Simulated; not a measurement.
# C3HF2NSe at 3 levels of theory: results, times and hardware

C3HF2NSe (SMILES Fc1cnc(F)[se]1) has 8 atoms, and is taken here as neutral and with spin multiplicity 1. A run at the CCSD(T)/def2-SVP level (121 basis functions) needed 28 s, on 2 threads of an Intel Xeon at 2.7 GHz. Every run below took under a minute.

Neighbour distances include: C–Se 1.90 Å, C–F 1.32 Å, C–N 1.27 to 1.38 Å, C–C 1.36 Å. Single points, computed with an electronic-structure code. Each one ran with 2 threads of an Intel Xeon at 2.7 GHz.

| Method | Basis | Energy (hartree) | Correlation energy (hartree) | Wall time | Notes |
| --- | --- | --- | --- | --- | --- |
| MP2 | def2-TZVPP (248 functions) | −2768.87009 | −1.42243 | 14 s | 15 frozen orbitals |
| CCSD(T) | def2-SVP (121 functions) | −2767.89716 | −1.19576 | 28 s | 15 frozen orbitals |

No ratio is drawn from the two times, since the runs differ in settings.

Another geometry was used too. Neighbour distances include: C–Se 1.88 to 1.90 Å, C–F 1.31 to 1.33 Å, C–N 1.27 to 1.36 Å, C–C 1.36 Å. Single point, run with an electronic-structure code. Settings: def2-SVP (121 functions); no search from other starts. r²SCAN-D4 took 2.4 s on 2 threads of an Intel Xeon at 2.7 GHz. Result: energy −2770.11599 hartree.

The CCSD(T)/def2-SVP run was launched with `dft run input.yaml --threads 2 --pin off --max-ram 4350MiB --events-out events.jsonl --progress --plain --runs-dir runs`.

Times are wall-clock times, each measured once on a host shared with other jobs, which makes it rough. The program was a development build of December 2026, and later builds may differ in speed. Unless noted, its times include a search for a lower state from other starts. Results belong to these settings; their convergence is not shown here.
